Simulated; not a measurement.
# How long does CCSD(T) take for C4H6O2S2?

C4H6O2S2 (SMILES C=C(OC=O)SSC) has 14 atoms, and is taken here as neutral and with spin multiplicity 1. A run at the CCSD(T)/def2-SVP level (150 basis functions) took 49 s, on 4 threads of an Arm Neoverse V1. Every run below took under a minute.

Neighbour distances include: S–S 2.08 Å, C–S 1.79 to 1.83 Å, C–O 1.20 to 1.39 Å, C–C 1.34 Å. Single points, computed with an electronic-structure code. Hardware for each run: 4 threads of an Arm Neoverse V1.
- PBE0 (def2-SVPD, 228 functions; also forces): 9.3 s; energy −1101.77263 hartree, HOMO–LUMO gap 5.68 eV, dipole 0.84 D
- MP2 (def2-TZVPP, 354 functions; 16 frozen orbitals): 15 s; energy −1101.33012 hartree, correlation energy −1.46492 hartree
- CCSD(T) (def2-SVP, 150 functions; 16 frozen orbitals): 49 s; energy −1100.49325 hartree, correlation energy −1.26712 hartree

No ratio to PBE0/def2-SVPD is drawn for MP2/def2-TZVPP or CCSD(T)/def2-SVP, since the runs differ in settings.

Another geometry was used too. Neighbour distances include: S–S 2.03 Å, C–S 1.79 to 1.82 Å, C–O 1.19 to 1.38 Å, C–C 1.32 Å. Single point, computed with an electronic-structure code. Settings: def2-SVP (150 functions); no search from other starts. r²SCAN-D4 took 2.6 s on 4 threads of an Arm Neoverse V1. Result: energy −1102.14705 hartree.

The CCSD(T)/def2-SVP run was launched with `dft run input.yaml --threads 4 --pin off --max-ram 7830MiB --events-out events.jsonl --progress --plain --runs-dir runs`.

Times are wall-clock times, each measured once on a shared host, where other jobs can slow it. The times of the program are those of a development build of December 2026. Unless noted, its times include a search for a lower state from other starts. The results hold for the settings shown, and need not be converged.
